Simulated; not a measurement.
# What PBE and CCSDT(Q) cost for CH3Ru

CH3Ru has 5 atoms, and is taken here with a charge of +1 and with spin multiplicity 3, which need not be its ground state. A run at the CCSDT(Q)/def2-SVP level (60 basis functions) needed 32 s, on one NVIDIA H100 GPU and 2 threads of an AMD EPYC 7R13 (Zen 3). Every run below took under five minutes.

Neighbour distances: Ru–C 1.97 Å, C–H 1.10 Å. Single points, run with an electronic-structure code. Settings: def2-SVP (60 functions); core potential.

| Method | Energy (hartree) | Correlation energy (hartree) | Wall time | Hardware | Notes |
| --- | --- | --- | --- | --- | --- |
| PBE | −134.34234 | – | 16 s | 1 thread, AMD EPYC 7R13 (Zen 3) | unrestricted |
| B97M-V | −134.37975 | – | 72 s | 1 thread, AMD EPYC 7R13 (Zen 3) | unrestricted |
| r²SCAN | −134.39245 | – | 70 s | 1 thread, AMD EPYC 7R13 (Zen 3) | unrestricted; also forces |
| HF | −133.39806 | – | 6.5 s | 1 thread, AMD EPYC 7R13 (Zen 3) | unrestricted |
| B3LYP | −134.41914 | – | 17 s | 1 thread, AMD EPYC 7R13 (Zen 3) | unrestricted |
| PBE0 | −134.32165 | – | 19 s | 1 thread, AMD EPYC 7R13 (Zen 3) | unrestricted; also forces |
| ωB97M-V | −134.26667 | – | 36 s | 1 thread, AMD EPYC 7R13 (Zen 3) | unrestricted; also forces |
| B2PLYP | −134.12689 | – | 13 s | 1 thread, AMD EPYC 7R13 (Zen 3) | 5 frozen orbitals; unrestricted |
| RPA@PBE | −133.85310 | −0.49886 | 26 s | 1 thread, AMD EPYC 7R13 (Zen 3) | 5 frozen orbitals; unrestricted |
| CCSD(T) | −133.70858 | −0.33107 | 96 s | 1 thread, AMD EPYC 7R13 (Zen 3) | 5 frozen orbitals; restricted open-shell; also forces |
| CCSDT(Q) | −133.71332 | −0.31526 | 32 s | 1 × NVIDIA H100 + 2 threads, AMD EPYC 7R13 (Zen 3) | 5 frozen orbitals; unrestricted |

No ratio to PBE is drawn for the higher levels, because of different hardware or settings or searches for a lower state. ⟨S²⟩ of the unrestricted determinant reaches 2.49, against 2.00 for a pure spin state. The T1 diagnostic reaches 0.064, so coupled cluster is less dependable here than usual.

The CCSDT(Q) run was launched with `dft run in.yaml --threads 2 --pin off --events-out ev --progress --plain --max-ram 24576MiB --backend cuda --devices 0, --max-vram 18GiB`.

Times are wall-clock times, each measured once on a host shared with other jobs, which makes it rough. Other jobs may have used the GPU too. The times of the program are those of a development build of December 2026. Unless noted, its times include a search for a lower state from other starts. Results belong to these settings; their convergence is not shown here.
